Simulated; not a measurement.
C3H13BOSi at 8 levels of theory: results, times and hardware

C3H13BOSi has 19 atoms, and is taken here as neutral and with spin multiplicity 1. A run at the CCSD(T)/def2-TZVPP level finished in 14 s, on one NVIDIA H100 GPU and 2 threads of an AMD EPYC 7R13 (Zen 3).

Neighbour distances include: Si–O 1.68 Å, B–O 1.63 Å, B–C 1.59 to 1.78 Å, Si–H 1.49 Å. The geometry comes from a search for a transition state. Single points, computed with an electronic-structure code. Settings: def2-TZVPP. Each run used one NVIDIA H100 GPU and 2 threads of an AMD EPYC 7R13 (Zen 3).

Method     Energy (hartree)  Dipole (D)  Wall time  Notes
PBE-D4     −511.37407        1.19        3.0 s      also forces
r²SCAN-D4  −511.66476        1.19        3.7 s      also forces
B3LYP-D4   −511.88029        1.21        2.8 s      also forces
PBE0-D4    −511.43532        1.21        3.2 s      also forces
ωB97M-V    −511.66903        1.21        5.1 s      also forces
B2PLYP     −511.49508        –           3.5 s
MP2        −510.79624        –           2.7 s
CCSD(T)    −510.90553        –           14 s

No ratio to PBE-D4 is drawn for the higher levels, because of different settings or a GPU on a shared host.

Each time is the wall time of a single run on a shared host, where other jobs can slow it. Other jobs may have used the GPU too. The program was a development build of December 2026, and later builds may differ in speed. Unless noted, its times include a search for a lower state from other starts. The results hold for the settings shown, and need not be converged.
